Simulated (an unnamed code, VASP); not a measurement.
# The cost of calculations on SnSi7O16

The system is a supercell of composition SnSi7O16. A run at the HSE06 level (24 atoms, 1×1×1 shifted k mesh) needed 12 s in the unnamed code, on 8 threads of an Arm Neoverse V2, building on an earlier run.

Cell: 24 atoms, edges of 8.726, 8.726 and 7.186 Å, angles of 65.7°, 65.7° and 48.6°, 15.27 Å³ per atom. Single points with forces, computed with the unnamed code. Settings: a 1×1×1 shifted k mesh; no spin polarisation. Each one ran with 8 threads of an Arm Neoverse V2.

| Method | Basis | Gap (eV) | Largest force (eV/Å) | Wall time | Notes |
| --- | --- | --- | --- | --- | --- |
| PBE | PAW (an earlier set), 550 eV | 4.25 | 0.014 | 2.5 s |  |
| r²SCAN | PAW (an earlier set), 500 eV | 4.88 | 0.400 | 3.5 s |  |
| HSE06 | PAW (an earlier set), 420 eV | 6.15 | 0.555 | 12 s | started from an earlier run; also populations and analysis of states |

No ratio to PBE is drawn for r²SCAN or HSE06, since the runs differ in settings.

The cell is the same as above. Single points with forces and stress, run with VASP 6.6.1. Settings: a 1×1×1 shifted k mesh; no spin polarisation; symmetry off.

| Method | Basis | Pressure (GPa) | Largest force (eV/Å) | Hardware | Notes |
| --- | --- | --- | --- | --- | --- |
| PBE | PAW (O, Si, Sn_d), 520 eV | 1.0 | 0.055 | 1 MPI rank, Intel Xeon 6975P-C (Granite Rapids) |  |
| r²SCAN | PAW (O, Si, Sn_d), 580 eV | −3.5 | 0.362 | 1 MPI rank, Intel Xeon Platinum 8559C (Emerald Rapids) |  |
| HSE06 | PAW (O, Si, Sn_d), 520 eV | −4.1 | 0.527 | 1 MPI rank, Intel Xeon Platinum 8559C (Emerald Rapids) | PRECFOCK = Fast |

The HSE06 (unnamed code) run was launched with `dft run input.yaml --threads 8 --pin off --max-ram 19783MiB --backend cpu --events-out ev --progress --plain --runs-dir out`.

Each time is the wall time of a single run on a shared host, where other jobs can slow it. The unnamed code was a development build of December 2026, and later builds may differ in speed. Gaps lie between the cell's highest filled and lowest empty level on the k mesh. The 1×1×1 mesh is coarse, and a denser one would cost more. Results belong to these settings; their convergence is not shown here.
